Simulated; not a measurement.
# The cost of calculations on SiN2HBr

SiN2HBr (SMILES Br[Si]1=NN1) has 5 atoms, and is taken here as neutral and with spin multiplicity 1. A run at the r²SCAN-D4/def2-SVP level (83 basis functions) needed 1.6 s, on 1 thread of an Intel Xeon 6975P-C (Granite Rapids). Every run below took under ten seconds.

Neighbour distances: Si–Br 2.18 Å, Si–N 1.62 to 1.71 Å, N–N 1.64 Å, N–H 1.02 Å. Single points, computed with an electronic-structure code. Hardware for each run: 1 thread of an Intel Xeon 6975P-C (Granite Rapids).

| Method | Basis | Energy (hartree) | HOMO–LUMO gap (eV) | Wall time | Notes |
| --- | --- | --- | --- | --- | --- |
| r²SCAN-D4 | def2-SVP (83 functions) | −2973.04732 | 1.27 | 1.6 s | no search from other starts |
| HF | STO-3G (38 functions) | −2938.16047 | – | 0.30 s |  |

No ratio is drawn from the two times, since the runs differ in settings.

The r²SCAN-D4/def2-SVP run was launched with `dft run input.yaml --threads 1 --pin off --max-ram 2610MiB --events-out events.jsonl --progress --plain --runs-dir runs`.

Times are wall-clock times, each measured once on a shared host, where other jobs can slow it. The program was a development build of December 2026, and later builds may differ in speed. Unless noted, its times include a search for a lower state from other starts. Results belong to these settings; their convergence is not shown here.
